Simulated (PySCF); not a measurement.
# C6H13NO at 2 levels of theory: results, times and hardware

C6H13NO (SMILES CCCNC(=O)CC) has 21 atoms, and is taken here as neutral and with spin multiplicity 1. A run at the ωB97X-D3(BJ)/ma-def2-SVP level (209 basis functions) finished in 13 s in PySCF, on 1 thread of an Arm Neoverse V2.

Neighbour distances include: C–O 1.22 Å, C–N 1.36 to 1.44 Å, C–C 1.52 Å, N–H 1.01 Å. Single points, computed with PySCF 2.14.0 (with in-house routines). Settings: density fitting. Each one ran with 1 thread of an Arm Neoverse V2.

| Method | Basis | Energy (hartree) | HOMO–LUMO gap (eV) | Dipole (D) | Wall time | Notes |
| --- | --- | --- | --- | --- | --- | --- |
| r²SCAN-D3(BJ) | 6-311+G** (254 functions) | −366.36126 | 5.79 | 3.53 | 49 s |  |
| ωB97X-D3(BJ) | ma-def2-SVP (209 functions) | −366.39796 | 11.55 | 4.99 | 13 s | continuum solvent, dichloromethane |

No ratio is drawn from the two times, since the runs differ in settings.

Each time is the wall time of a single run on a host shared with other jobs, which makes it rough. Results belong to these settings; their convergence is not shown here.
